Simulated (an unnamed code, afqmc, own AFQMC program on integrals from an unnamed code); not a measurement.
# SiNH2Cl2: results and run times by method

SiNH2Cl2 has 6 atoms, and is taken here as neutral and with spin multiplicity 2.

Neighbour distances: Si–Cl 2.08 Å, Si–N 1.72 Å, N–H 1.01 Å. Single points, computed with the unnamed code. Settings: unrestricted.

| Method | Basis | Energy (hartree) | Correlation energy (hartree) | Wall time | Hardware | Notes |
| --- | --- | --- | --- | --- | --- | --- |
| PBE | def2-TZVP (154 functions) | −1265.41502 | – | 2.5 s | 2 threads, AMD EPYC 7R13 (Zen 3) |  |
| r²SCAN | def2-TZVP (154 functions) | −1265.89172 | – | 5.5 s | 2 threads, AMD EPYC 7R13 (Zen 3) |  |
| B3LYP | def2-TZVP (154 functions) | −1266.05105 | – | 3.6 s | 2 threads, AMD EPYC 7R13 (Zen 3) |  |
| PBE0 | def2-TZVP (154 functions) | −1265.51761 | – | 3.7 s | 2 threads, AMD EPYC 7R13 (Zen 3) |  |
| ωB97M-V | def2-TZVP (154 functions) | −1265.91798 | – | 11 s | 2 threads, AMD EPYC 7R13 (Zen 3) |  |
| B2PLYP | def2-TZVP (154 functions) | −1265.57704 | – | 4.5 s | 2 threads, AMD EPYC 7R13 (Zen 3) | 16 frozen orbitals |
| CCSD(T) | def2-TZVPP (185 functions) | −1264.47265 | −0.75917 | 4.8 s | 1 × NVIDIA H100 + 2 threads, AMD EPYC 7R13 (Zen 3) | 16 frozen orbitals |
| CCSD(T) | def2-QZVPP (327 functions) | −1264.57383 | −0.82277 | 17 s | 1 × NVIDIA H100 + 2 threads, AMD EPYC 7R13 (Zen 3) | 16 frozen orbitals |

No ratio to PBE/def2-TZVP is drawn for the higher levels, because of different hardware or settings or searches for a lower state.

The geometry is the same as above. Single point, computed with afqmc (an in-house AFQMC program). Settings: def2-TZVP (154 functions); unrestricted; 25 correlated electrons; integrals made beforehand. AFQMC/CISD (phaseless, with the CISD trial state; statistical error 0.40 millihartree) result: energy −1264.46105 hartree.

Neighbour distances at the start: Si–Cl 1.96 to 2.01 Å, Si–N 1.67 Å, N–H 1.00 to 1.07 Å. Geometry optimisation, run with the unnamed code. Settings: def2-SVP (78 functions); unrestricted. PBE0 took 10 s on one NVIDIA H100 GPU and 2 threads of an AMD EPYC 7R13 (Zen 3). Result: energy −1265.02486 hartree, dipole 2.99 D.

The AFQMC/CISD/def2-TZVP run was launched with `afqmc ham --method phaseless --trial cisd --walkers 400 --populations 10 --least-time 60 --time-step 0.005 --steps-per-block 50 --equilibration-blocks 28 --max-blocks 4000 --target-error 0.0003 --factor-cut 1e-05 --start spin_pure --seed 3922 --release-times 0.21,0.42,0.63,0.9 --release-step 0.03 --release-every 5 --taylor-order 6`.

Times are wall-clock times, each measured once on a host shared with other jobs, which makes it rough. Other jobs may have used the GPU too. The unnamed code was a development build of December 2026, and later builds may differ in speed. Unless noted, its times include a search for a lower state from other starts. Results belong to these settings; their convergence is not shown here.
